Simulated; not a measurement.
# The cost of calculations on BSi2H3O2

BSi2H3O2 (SMILES [O+]#[B-][SiH3].[O+]#[Si-]) has 8 atoms, and is taken here as neutral and with spin multiplicity 1. A run at the r²SCAN-D4/def2-SVP level (93 basis functions) took 1.4 s, on 1 thread of an Intel Xeon 6975P-C (Granite Rapids). Every run below took under ten seconds.

Neighbour distances: Si–O 1.51 Å, B–Si 1.94 Å, B–O 1.19 Å, Si–H 1.47 to 1.48 Å. No bond of normal length joins BSiH3O and SiO, which come within 3.12 Å. Single points, computed with an electronic-structure code. Each one ran with 1 thread of an Intel Xeon 6975P-C (Granite Rapids).
- r²SCAN-D4 (def2-SVP, 93 functions; no search from other starts): 1.4 s; energy −755.64675 hartree, HOMO–LUMO gap 4.70 eV
- HF (STO-3G, 36 functions): 0.16 s; energy −745.00884 hartree

No ratio is drawn from the two times, since the runs differ in settings.

The r²SCAN-D4/def2-SVP run was launched with `dft run input.yaml --threads 1 --pin off --max-ram 2610MiB --events-out events.jsonl --progress --plain --runs-dir runs`.

Each time is the wall time of a single run on a shared host, where other jobs can slow it. The program was a development build of December 2026, and later builds may differ in speed. Unless noted, its times include a search for a lower state from other starts. The results hold for the settings shown, and need not be converged.
